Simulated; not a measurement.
# What r²SCAN and CCSD(T) cost for C4H10SSi

C4H10SSi (SMILES C=C[Si](C)(C)S) has 16 atoms, and is taken here as neutral and with spin multiplicity 1. A run at the CCSD(T)/def2-SVP level (142 basis functions) finished in 14 s, on 2 threads of an Intel Xeon 6975P-C (Granite Rapids).

Neighbour distances include: Si–S 2.17 Å, Si–C 1.87 to 1.88 Å, C–C 1.34 Å, S–H 1.35 Å. Single points, computed with an electronic-structure code. Hardware for each run: 2 threads of an Intel Xeon 6975P-C (Granite Rapids).
- MP2 (def2-TZVPP, 348 functions; 14 frozen orbitals): 11 s; energy −844.86573 hartree, correlation energy −0.98229 hartree
- CCSD(T) (def2-SVP, 142 functions; 14 frozen orbitals): 14 s; energy −844.36051 hartree, correlation energy −0.89356 hartree

No ratio is drawn from the two times, since the runs differ in settings.

Another geometry was used too. Neighbour distances include: Si–S 2.18 Å, Si–C 1.89 to 1.90 Å, C–C 1.32 Å, S–H 1.32 Å. Single point, computed with an electronic-structure code. Settings: def2-SVP (142 functions); no search from other starts. r²SCAN-D4 took 1.8 s on 2 threads of an Intel Xeon 6975P-C (Granite Rapids). Result: energy −845.68047 hartree, HOMO–LUMO gap 4.81 eV.

The CCSD(T)/def2-SVP run was launched with `dft run input.yaml --threads 2 --pin off --max-ram 5220MiB --events-out events.jsonl --progress --plain --runs-dir runs`.

Times are wall-clock times, each measured once on a host shared with other jobs, which makes it rough. The times of the program are those of a development build of December 2026. Unless noted, its times include a search for a lower state from other starts. Results belong to these settings; their convergence is not shown here.
